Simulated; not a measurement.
# C3H5BClF: results and run times by method

C3H5BClF (SMILES BC1CC1(F)Cl) has 11 atoms, and is taken here as neutral and with spin multiplicity 1. A run at the CCSD(T)/def2-SVP level (113 basis functions) finished in 17 s, on 2 threads of an Intel Xeon at 2.7 GHz. Every run below took under a minute.

Neighbour distances include: C–Cl 1.77 Å, C–F 1.35 Å, C–C 1.46 to 1.58 Å, B–C 1.54 Å. Single points, run with an electronic-structure code. Hardware for each run: 2 threads of an Intel Xeon at 2.7 GHz.
- MP2 (def2-TZVPP, 267 functions; 10 frozen orbitals): 8.1 s; energy −701.21113 hartree, correlation energy −1.02947 hartree
- CCSD(T) (def2-SVP, 113 functions; 10 frozen orbitals): 17 s; energy −700.62691 hartree, correlation energy −0.88356 hartree

No cost ratio is given, since the runs differ in settings.

Another geometry was used too. Neighbour distances include: C–Cl 1.75 Å, C–F 1.36 Å, C–C 1.47 to 1.53 Å, B–C 1.55 Å. Single point, run with an electronic-structure code. Settings: def2-SVP (113 functions); no search from other starts. r²SCAN-D4 took 1.8 s on 2 threads of an Intel Xeon at 2.7 GHz. Result: energy −701.66957 hartree.

The CCSD(T)/def2-SVP run was launched with `dft run input.yaml --threads 2 --pin off --max-ram 4350MiB --events-out events.jsonl --progress --plain --runs-dir runs`.

Times are wall-clock times, each measured once on a host shared with other jobs, which makes it rough. The times of the program are those of a development build of December 2026. Unless noted, its times include a search for a lower state from other starts. The results hold for the settings shown, and need not be converged.
